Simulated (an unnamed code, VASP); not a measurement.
# Si96C97: PBEsol and HSE06

The system is a supercell of composition Si96C97. A run at the HSE06 level (193 atoms, 1×1×1 shifted k mesh) needed 2.1 min in the unnamed code, on one NVIDIA GB300 GPU and 8 threads of an Arm Neoverse V2.

Cell: 193 atoms, edges of 12.312, 15.994 and 10.076 Å, angles of 90°, 10.28 Å³ per atom. Single point with forces, populations and analysis of states, run with the unnamed code. Settings: plane waves to 420 eV with PAW; a 1×1×1 shifted k mesh; no spin polarisation; symmetry off. HSE06 took 2.1 min on one NVIDIA GB300 GPU and 8 threads of an Arm Neoverse V2. Result: gap 1.75 eV, largest force 0.295 eV/Å.

The cell is the same as above. Single point with forces, stress and fields on a grid, run with VASP 6.6.1. Settings: plane waves to 520 eV with PAW (C, Si); a 1×1×1 shifted k mesh; no spin polarisation; symmetry off. PBEsol with 4 MPI ranks on an Intel Xeon Platinum 8259CL (Cascade Lake). Result: gap 0.73 eV, pressure 1.5 GPa, largest force 0.092 eV/Å.

The HSE06 run was launched with `dft run in.yaml --threads 8 --pin off --max-ram 118750MiB --runs-dir r --events-out ev --progress --plain --backend cuda --devices 0,`.

Each time is the wall time of a single run on a host shared with other jobs, which makes it rough. Other jobs may have used the GPU too. The unnamed code was a development build of December 2026, and later builds may differ in speed. Gaps lie between the cell's highest filled and lowest empty level on the k mesh. Results belong to these settings; their convergence is not shown here.
